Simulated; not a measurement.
The cost of calculations on B11

B11 has 11 atoms, and is taken here with a charge of +1 and with spin multiplicity 1. A run at the PBE0-D4/def2-TZVP level (341 basis functions) needed 13 s, on 4 threads of an Arm Neoverse V1.

Neighbour distances: B–B 1.59 to 1.97 Å. Single points, run with an electronic-structure code. Settings: def2-TZVP (341 functions); no search from other starts. Hardware for each run: 4 threads of an Arm Neoverse V1.

Method   Energy (hartree)  HOMO–LUMO gap (eV)  Wall time  Notes
LDA      −269.83790        0.94                4.7 s      started from an earlier run
PBE-D4   −272.42730        0.98                7.0 s      started from an earlier run
PBE0-D4  −272.45728        2.56                13 s

No ratio to PBE-D4 is drawn for PBE0-D4, since the runs differ in settings.

The PBE0-D4 run was launched with:
    dft run in.yaml --threads 4 --pin off --events-out ev --progress --plain --max-ram 6963MiB

Times are wall-clock times, each measured once on a shared host, where other jobs can slow it. The program was a development build of December 2026, and later builds may differ in speed. Results belong to these settings; their convergence is not shown here.
